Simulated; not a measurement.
# Si2NH2Cl: results and run times by method

Si2NH2Cl (SMILES [Si]=N[SiH2]Cl) has 6 atoms, and is taken here as neutral and with spin multiplicity 3, which need not be its ground state. A run at the PBE0/def2-TZVPD level (187 basis functions) took 3.8 min, on 1 thread of an Arm Neoverse V1. Every run below took under five minutes.

Neighbour distances: Si–Cl 2.09 Å, Si–N 1.58 to 1.71 Å, Si–H 1.48 Å. Single point, computed with an electronic-structure code. Settings: def2-TZVPD (187 functions); unrestricted. PBE0 took 3.8 min on 1 thread of an Arm Neoverse V1. Result: energy −1094.65615 hartree.

Another geometry was used too. Neighbour distances: Si–Cl 2.04 Å, Si–N 1.61 to 1.69 Å, Si–H 1.46 Å. Single point, computed with an electronic-structure code. Settings: def2-SVP (78 functions); unrestricted; no search from other starts. r²SCAN-D4 took 84 s on 1 thread of an Arm Neoverse V1. Result: energy −1094.57670 hartree.

The PBE0/def2-TZVPD run was launched with `dft run input.yaml --threads 1 --pin off --max-ram 2610MiB --events-out events.jsonl --progress --plain --runs-dir runs`.

Times are wall-clock times, each measured once on a host shared with other jobs, which makes it rough. The times of the program are those of a development build of December 2026. Unless noted, its times include a search for a lower state from other starts. The results hold for the settings shown, and need not be converged.
